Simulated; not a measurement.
# C4H5ClSSi at 3 levels of theory: results, times and hardware

C4H5ClSSi (SMILES SC1=CC=C[SiH]1Cl) has 12 atoms, and is taken here as neutral and with spin multiplicity 1. A run at the CCSD(T)/def2-SVP level (135 basis functions) finished in 23 s, on 2 threads of an Intel Xeon Platinum 8488C (Sapphire Rapids). Every run below took under a minute.

Neighbour distances include: Si–Cl 2.09 Å, C–S 1.75 Å, Si–C 1.86 to 1.89 Å, C–C 1.35 to 1.48 Å. Single points, run with an electronic-structure code. Each run used 2 threads of an Intel Xeon Platinum 8488C (Sapphire Rapids).
- MP2 (def2-TZVPP, 320 functions; 19 frozen orbitals): 18 s; energy −1301.56481 hartree, correlation energy −1.10576 hartree
- CCSD(T) (def2-SVP, 135 functions; 19 frozen orbitals): 23 s; energy −1300.85940 hartree, correlation energy −0.97153 hartree

No cost ratio is given, since the runs differ in settings.

Another geometry was used too. Neighbour distances include: Si–Cl 2.02 Å, C–S 1.75 Å, Si–C 1.88 to 1.91 Å, C–C 1.34 to 1.45 Å. Single point, computed with an electronic-structure code. Settings: def2-SVP (135 functions); no search from other starts. r²SCAN-D4 took 3.3 s on 2 threads of an Intel Xeon Platinum 8488C (Sapphire Rapids). Result: energy −1302.68970 hartree, HOMO–LUMO gap 2.66 eV.

The CCSD(T)/def2-SVP run was launched with `dft run input.yaml --threads 2 --pin off --max-ram 5220MiB --events-out events.jsonl --progress --plain --runs-dir runs`.

Each time is the wall time of a single run on a shared host, where other jobs can slow it. The program was a development build of December 2026, and later builds may differ in speed. Unless noted, its times include a search for a lower state from other starts. The results hold for the settings shown, and need not be converged.
